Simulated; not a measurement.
# Timings for CH2LiSn: r²SCAN, CCSD(T) and more

CH2LiSn (SMILES [Li][CH]=[SnH]) has 5 atoms, and is taken here as neutral and with spin multiplicity 2. A run at the CCSD(T)/def2-TZVP level (107 basis functions) needed 68 s, on 1 thread of an Arm Neoverse V1. Every run below took under five minutes.

Neighbour distances: Sn–C 2.13 Å, Li–C 1.92 Å, Sn–H 1.91 Å, C–H 1.10 Å. Single points, computed with an electronic-structure code. Settings: unrestricted. Each run used 1 thread of an Arm Neoverse V1.
- r²SCAN-D4 (def2-SVP, 59 functions; no search from other starts; core potential): 4.2 s; energy −261.03202 hartree
- HF (STO-3G, 39 functions): 3.3 s; energy −6009.05054 hartree

No cost ratio is given, since the runs differ in settings. ⟨S²⟩ of the unrestricted determinant reaches 1.07, against 0.75 for a pure spin state.

Another geometry was used too. Neighbour distances: Sn–C 2.10 Å, Li–C 1.94 Å, Sn–H 1.80 Å, C–H 1.11 Å. Single point, computed with an electronic-structure code. Settings: def2-TZVP (107 functions); unrestricted; core potential. CCSD(T) (5 frozen orbitals) took 68 s on 1 thread of an Arm Neoverse V1. Result: energy −260.27714 hartree, correlation energy −0.52714 hartree.

⟨S²⟩ of the unrestricted determinant reaches 0.92, against 0.75 for a pure spin state.

The CCSD(T)/def2-TZVP run was launched with `dft run input.yaml --threads 1 --pin off --max-ram 2610MiB --events-out events.jsonl --progress --plain --runs-dir runs`.

Times are wall-clock times, each measured once on a host shared with other jobs, which makes it rough. The times of the program are those of a development build of December 2026. Unless noted, its times include a search for a lower state from other starts. The results hold for the settings shown, and need not be converged.
